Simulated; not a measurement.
What PBE and RPA@PBE cost for C6H11IN2

C6H11IN2 (SMILES CCn1cc[n+](C)c1.[I-]) has 20 atoms, and is taken here as neutral and with spin multiplicity 1. A run at the RPA@PBE/def2-TZVP level (364 basis functions) needed 25 s, on 4 threads of an Arm Neoverse V2, building on an earlier run. Every run below took under a minute.

Neighbour distances: C–N 1.36 to 1.47 Å, C–C 1.37 to 1.53 Å, C–H 1.09 to 1.12 Å. No bond of normal length joins C6H11N2 and I, which come within 2.93 Å. Single points, run with an electronic-structure code. Settings: def2-TZVP (364 functions); no search from other starts; core potential; started from an earlier run. Hardware for each run: 4 threads of an Arm Neoverse V2.

Method        Energy (hartree)  Correlation energy (hartree)  HOMO–LUMO gap (eV)  Dipole (D)  Wall time  Notes
PBE-D4        −642.16512        –                             2.71                8.87        6.5 s      also forces
r²SCAN-D4     −642.51966        –                             3.05                –           10 s
CAM-B3LYP-D4  −642.43497        –                             6.56                –           11 s
PBE0-D4       −642.22000        –                             4.47                –           12 s
MP2           −641.17344        −1.88934                      –                   –           15 s       12 frozen orbitals
RPA@PBE       −642.03057        −2.83969                      –                   –           25 s       12 frozen orbitals

No ratio to PBE-D4 is drawn for the higher levels, since the runs differ in settings.

The RPA@PBE run was launched with:
    dft run in.yaml --threads 4 --pin off --events-out ev --progress --plain --max-ram 6963MiB

Times are wall-clock times, each measured once on a shared host, where other jobs can slow it. The times of the program are those of a development build of December 2026. Results belong to these settings; their convergence is not shown here.
